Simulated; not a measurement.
# C6H8OSi: results and run times by method

C6H8OSi (SMILES C#CC1=C(C)[SiH2]OC1) has 16 atoms, and is taken here as neutral and with spin multiplicity 1. A run at the CCSD(T)/def2-SVP level (156 basis functions) needed 46 s, on 4 threads of an Arm Neoverse V1. Every run below took under a minute.

Neighbour distances include: Si–O 1.68 Å, Si–C 1.87 Å, C–O 1.41 Å, C–C 1.22 to 1.52 Å. Single points, run with an electronic-structure code. Each one ran with 4 threads of an Arm Neoverse V1.
- MP2 (def2-TZVPP, 371 functions; 12 frozen orbitals): 14 s; energy −597.05283 hartree, correlation energy −1.30406 hartree
- CCSD(T) (def2-SVP, 156 functions; 12 frozen orbitals): 46 s; energy −596.46119 hartree, correlation energy −1.16660 hartree

No cost ratio is given, since the runs differ in settings.

Another geometry was used too. Neighbour distances include: Si–O 1.64 Å, Si–C 1.88 Å, C–O 1.40 Å, C–C 1.20 to 1.51 Å. Single point, computed with an electronic-structure code. Settings: def2-SVP (156 functions); no search from other starts. r²SCAN-D4 took 2.3 s on 4 threads of an Arm Neoverse V1. Result: energy −597.58790 hartree.

The CCSD(T)/def2-SVP run was launched with `dft run input.yaml --threads 4 --pin off --max-ram 7830MiB --events-out events.jsonl --progress --plain --runs-dir runs`.

Times are wall-clock times, each measured once on a shared host, where other jobs can slow it. The program was a development build of December 2026, and later builds may differ in speed. Unless noted, its times include a search for a lower state from other starts. Results belong to these settings; their convergence is not shown here.
